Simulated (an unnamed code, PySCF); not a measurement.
# The cost of calculations on AuH4O4

AuH4O4 has 9 atoms, and is taken here with a charge of −1 and with spin multiplicity 1. A run at the CCSD(T)/def2-SVPD level (159 basis functions) took 25 s in the unnamed code, on 4 threads of an AMD EPYC 9R45 (Zen 5), building on an earlier run.

Neighbour distances: Au–O 1.99 Å, O–H 0.96 Å. Single points, run with the unnamed code. Settings: core potential. Hardware for each run: 4 threads of an AMD EPYC 9R45 (Zen 5).

| Method | Basis | Energy (hartree) | Correlation energy (hartree) | HOMO–LUMO gap (eV) | Wall time | Notes |
| --- | --- | --- | --- | --- | --- | --- |
| BLYP-D4 | def2-TZVPD (239 functions) | −439.19239 | – | 2.87 | 1.1 s | no search from other starts; started from an earlier run |
| PBE-D4 | def2-TZVPD (239 functions) | −438.97578 | – | 2.86 | 0.90 s | no search from other starts; started from an earlier run |
| B97M-V | def2-TZVPD (239 functions) | −439.12237 | – | 3.53 | 3.1 s | no search from other starts; started from an earlier run |
| r²SCAN-D4 | def2-TZVPD (239 functions) | −439.15329 | – | 3.28 | 1.6 s | no search from other starts; started from an earlier run |
| CAM-B3LYP-D4 | def2-TZVPD (239 functions) | −439.09371 | – | 7.90 | 1.6 s | no search from other starts; started from an earlier run |
| LC-ωPBE | def2-TZVPD (239 functions) | −439.07501 | – | 10.13 | 1.3 s | no search from other starts; started from an earlier run |
| r²SCAN0-D4 | def2-TZVPD (239 functions) | −439.02148 | – | 5.75 | 1.9 s | no search from other starts; started from an earlier run |
| PBE0-DH | def2-TZVP (188 functions) | −438.78933 | – | – | 6.5 s | 4 frozen orbitals; unrestricted |
| MP2 | def2-TZVPD (239 functions) | −438.17254 | −1.50246 | – | 1.9 s | 4 frozen orbitals; no search from other starts; started from an earlier run |
| RPA@PBE | def2-TZVPD (239 functions) | −438.73072 | −2.15187 | – | 2.8 s | 4 frozen orbitals; no search from other starts; started from an earlier run |
| CCSD(T) | def2-SVPD (159 functions) | −437.59045 | −1.28456 | – | 25 s | 4 frozen orbitals; no search from other starts; started from an earlier run |

No ratio to PBE-D4/def2-TZVPD is drawn for the higher levels, because of different settings or a start from an earlier run.

Another geometry was used too. Neighbour distances: Au–O 1.93 Å, O–H 0.96 Å. Single points with forces, run with PySCF 2.14.0. Settings: core potential. Each one ran with 1 thread of an Intel Xeon at 2.7 GHz.

| Method | Basis | Energy (hartree) | HOMO–LUMO gap (eV) |
| --- | --- | --- | --- |
| SVWN5 | def2-TZVP (188 functions) | −436.90334 | 3.37 |
| TPSS | def2-TZVP (188 functions) | −439.21306 | 3.65 |
| HF | def2-SVP (108 functions) | −436.25169 | 14.42 |
| B3LYP | def2-SVP (108 functions) | −438.83765 | 5.60 |

The CCSD(T)/def2-SVPD run was launched with `dft run in.yaml --threads 4 --pin off --events-out ev --progress --plain --max-ram 3916MiB`.

Each time is the wall time of a single run on a host shared with other jobs, which makes it rough. The times of the unnamed code are those of a development build of December 2026. Unless noted, its times include a search for a lower state from other starts. Results belong to these settings; their convergence is not shown here.
